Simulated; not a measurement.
# InSnSi2H3 at 2 levels of theory: results, times and hardware

InSnSi2H3 has 7 atoms, and is taken here with a charge of +1 and with spin multiplicity 2. A run at the CCSD(T)/def2-SVP level (103 basis functions) finished in 47 s, on 2 threads of an Intel Xeon Platinum 8259CL (Cascade Lake). Every run below took under a minute.

Neighbour distances: Sn–Si 2.71 to 3.03 Å, In–Si 3.01 Å, Si–Si 2.27 Å, Si–H 1.49 to 1.51 Å. Single points, run with an electronic-structure code. Settings: unrestricted; core potential. Each one ran with 2 threads of an Intel Xeon Platinum 8259CL (Cascade Lake).

| Method | Basis | Energy (hartree) | Correlation energy (hartree) | Wall time | Notes |
| --- | --- | --- | --- | --- | --- |
| MP2 | def2-TZVPP (226 functions) | −982.75310 | −0.77904 | 54 s | 18 frozen orbitals |
| CCSD(T) | def2-SVP (103 functions) | −982.15728 | −0.39445 | 47 s | 18 frozen orbitals |

No cost ratio is given, since the runs differ in settings.

The CCSD(T)/def2-SVP run was launched with `dft run input.yaml --threads 2 --pin off --max-ram 4350MiB --events-out events.jsonl --progress --plain --runs-dir runs`.

Times are wall-clock times, each measured once on a shared host, where other jobs can slow it. The program was a development build of December 2026, and later builds may differ in speed. Unless noted, its times include a search for a lower state from other starts. Results belong to these settings; their convergence is not shown here.
